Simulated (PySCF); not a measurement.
C6H11FO: results and run times by method

C6H11FO (SMILES CC(C=O)C(C)CF) has 19 atoms, and is taken here as neutral and with spin multiplicity 1. An NMR calculation at the PBE0/cc-pVDZ level (167 basis functions) took 23 s in PySCF, on 1 thread of an Arm Neoverse V1.

Neighbour distances: C–F 1.37 Å, C–O 1.20 Å, C–C 1.51 to 1.54 Å, C–H 1.09 to 1.11 Å. NMR calculation, computed with PySCF 2.14.0 (with in-house routines). Settings: cc-pVDZ (167 functions); density fitting. PBE0 took 23 s on 1 thread of an Arm Neoverse V1. Result: mean C shielding 131.9 ppm, mean H shielding 28.90 ppm, HOMO–LUMO gap 6.59 eV.

The geometry is the same as above. Single point, computed with PySCF 2.14.0 (with in-house routines). Settings: 6-31+G* (166 functions); density fitting. B3LYP took 12 s on 1 thread of an Arm Neoverse V1. Result: energy −410.32626 hartree, HOMO–LUMO gap 6.03 eV, dipole 2.45 D.

Times are wall-clock times, each measured once on a shared host, where other jobs can slow it. Results belong to these settings; their convergence is not shown here.
